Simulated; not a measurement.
# BGeSiF2 at 3 levels of theory: results, times and hardware

BGeSiF2 (SMILES F[B]1[Ge]=[Si]1F) has 5 atoms, and is taken here as neutral and with spin multiplicity 2. A run at the CCSD(T)/def2-SVP level (92 basis functions) finished in 27 s, on 2 threads of an Arm Neoverse V2.

Neighbour distances include: Ge–Si 2.22 Å, B–Ge 2.08 Å, Si–F 1.62 Å, B–Si 1.94 Å. Single points, computed with an electronic-structure code. Settings: unrestricted. Each run used 2 threads of an Arm Neoverse V2.
- MP2 (def2-TZVPP, 183 functions; 17 frozen orbitals): 23 s; energy −2588.92256 hartree, correlation energy −0.92615 hartree
- CCSD(T) (def2-SVP, 92 functions; 17 frozen orbitals): 27 s; energy −2588.12082 hartree, correlation energy −0.78157 hartree

No ratio is drawn from the two times, since the runs differ in settings.

Another geometry was used too. Neighbour distances include: Ge–Si 2.27 Å, B–Ge 2.00 Å, Si–F 1.64 Å, B–Si 1.92 Å. Single point, run with an electronic-structure code. Settings: def2-SVP (92 functions); unrestricted; no search from other starts. r²SCAN-D4 took 4.5 s on 2 threads of an Arm Neoverse V2. Result: energy −2590.40756 hartree.

The CCSD(T)/def2-SVP run was launched with `dft run input.yaml --threads 2 --pin off --max-ram 4350MiB --events-out events.jsonl --progress --plain --runs-dir runs`.

Each time is the wall time of a single run on a shared host, where other jobs can slow it. The times of the program are those of a development build of December 2026. Unless noted, its times include a search for a lower state from other starts. The results hold for the settings shown, and need not be converged.
